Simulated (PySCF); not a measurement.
# Timings for BHCl3F: PBE, CCSD(T) and more

BHCl3F has 6 atoms, and is taken here as neutral and with spin multiplicity 1. A run at the CCSD(T)/def2-TZVPP level (202 basis functions) finished in 6.3 min in PySCF, on 2 threads of an Intel Xeon 6975P-C (Granite Rapids). Every run below took under ten minutes.

Neighbour distances: B–Cl 1.76 to 2.02 Å, B–F 1.54 Å, Cl–H 1.56 Å. The geometry comes from a search for a transition state. Single points, computed with PySCF 2.14.0. Settings: def2-TZVPP (202 functions); density fitting. Each run used 2 threads of an Intel Xeon 6975P-C (Granite Rapids).

| Method | Energy (hartree) | Correlation energy (hartree) | HOMO–LUMO gap (eV) | Dipole (D) | Wall time | Notes |
| --- | --- | --- | --- | --- | --- | --- |
| PBE-D4 | −1505.40268 | – | 6.04 | 1.55 | 8.7 s |  |
| SVWN5 | −1500.75671 | – | 5.96 | 1.55 | 6.0 s |  |
| r²SCAN-D4 | −1505.94639 | – | 6.70 | 1.59 | 14 s |  |
| B3LYP-D4 | −1506.14048 | – | 7.94 | 1.59 | 7.2 s |  |
| PBE0-D4 | −1505.51193 | – | 8.48 | 1.60 | 7.2 s |  |
| ωB97M-V | −1505.98806 | – | 12.88 | 1.61 | 35 s |  |
| B2PLYP | −1505.61852 | – | – | – | 7.2 s | 17 frozen orbitals |
| MP2 | −1504.32203 | −0.95688 | – | – | 1.8 s | 17 frozen orbitals |
| CCSD(T) | −1504.40724 | −1.04208 | – | – | 6.3 min | 17 frozen orbitals |

At the same numerical settings on the same kind of machine, ωB97M-V took about 4.0 times as long as PBE-D4, B2PLYP about 0.83 times and CCSD(T) about 43 times. A ratio under one can come from fewer iterations or a quieter host. No ratio to PBE-D4 is drawn for MP2, because of a very short run. MP2 gives 92 % of the correlation energy of CCSD(T).

The CCSD(T) run was launched with `python input.py`.

Times are wall-clock times, each measured once on a host shared with other jobs, which makes it rough. Results belong to these settings; their convergence is not shown here.
